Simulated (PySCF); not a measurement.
# Timings for C5HF2O3: OPBE and PBE0

C5HF2O3 (SMILES O=C([O-])c1cc(F)c(F)o1) has 11 atoms, and is taken here with a charge of −1 and with spin multiplicity 1. An NMR calculation at the PBE0/pcSseg-1 level (175 basis functions) finished in 29 s in PySCF, on 1 thread of an AMD EPYC 7R43 (Zen 3). Every run below took under a minute.

Neighbour distances: C–F 1.34 to 1.35 Å, C–O 1.23 to 1.36 Å, C–C 1.36 to 1.58 Å, C–H 1.07 Å. NMR calculations, run with PySCF 2.14.0 (with in-house routines). Settings: density fitting. Each one ran with 1 thread of an AMD EPYC 7R43 (Zen 3).
- OPBE (6-31G, 92 functions): 24 s; mean C shielding 74.4 ppm, mean H shielding 27.00 ppm, HOMO–LUMO gap 3.11 eV
- PBE0 (pcSseg-1, 175 functions; also field gradients and fields on a grid): 29 s; mean C shielding 45.7 ppm, mean H shielding 25.23 ppm, HOMO–LUMO gap 5.80 eV

No ratio is drawn from the two times, since the runs differ in settings.

Times are wall-clock times, each measured once on a host shared with other jobs, which makes it rough. Results belong to these settings; their convergence is not shown here.
